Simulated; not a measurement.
# The cost of calculations on C2H11FN2Si2

C2H11FN2Si2 (SMILES CN(C)[SiH](F)N[SiH3]) has 18 atoms, and is taken here as neutral and with spin multiplicity 1. A run at the CCSD(T)/def2-SVP level (161 basis functions) needed 57 s, on 4 threads of an Arm Neoverse V1. Every run below took under a minute.

Neighbour distances include: Si–F 1.65 Å, Si–N 1.73 to 1.76 Å, C–N 1.45 Å, Si–H 1.50 to 1.51 Å. Single points, computed with an electronic-structure code. Each one ran with 4 threads of an Arm Neoverse V1.

| Method | Basis | Energy (hartree) | Correlation energy (hartree) | HOMO–LUMO gap (eV) | Dipole (D) | Wall time | Notes |
| --- | --- | --- | --- | --- | --- | --- | --- |
| PBE0 | def2-SVPD (239 functions) | −870.34745 | – | 7.04 | 2.72 | 9.9 s | also forces |
| MP2 | def2-TZVPP (393 functions) | −869.90609 | −1.27317 | – | – | 14 s | 15 frozen orbitals |
| CCSD(T) | def2-SVP (161 functions) | −869.18833 | −1.11317 | – | – | 57 s | 15 frozen orbitals |

No ratio to PBE0/def2-SVPD is drawn for MP2/def2-TZVPP or CCSD(T)/def2-SVP, since the runs differ in settings.

Another geometry was used too. Neighbour distances include: Si–F 1.62 Å, Si–N 1.71 to 1.73 Å, C–N 1.44 Å, Si–H 1.46 to 1.47 Å. Single point, computed with an electronic-structure code. Settings: def2-SVP (161 functions); no search from other starts. r²SCAN-D4 took 2.4 s on 4 threads of an Arm Neoverse V1. Result: energy −870.67552 hartree.

The CCSD(T)/def2-SVP run was launched with `dft run input.yaml --threads 4 --pin off --max-ram 7830MiB --events-out events.jsonl --progress --plain --runs-dir runs`.

Times are wall-clock times, each measured once on a host shared with other jobs, which makes it rough. The program was a development build of December 2026, and later builds may differ in speed. Unless noted, its times include a search for a lower state from other starts. The results hold for the settings shown, and need not be converged.
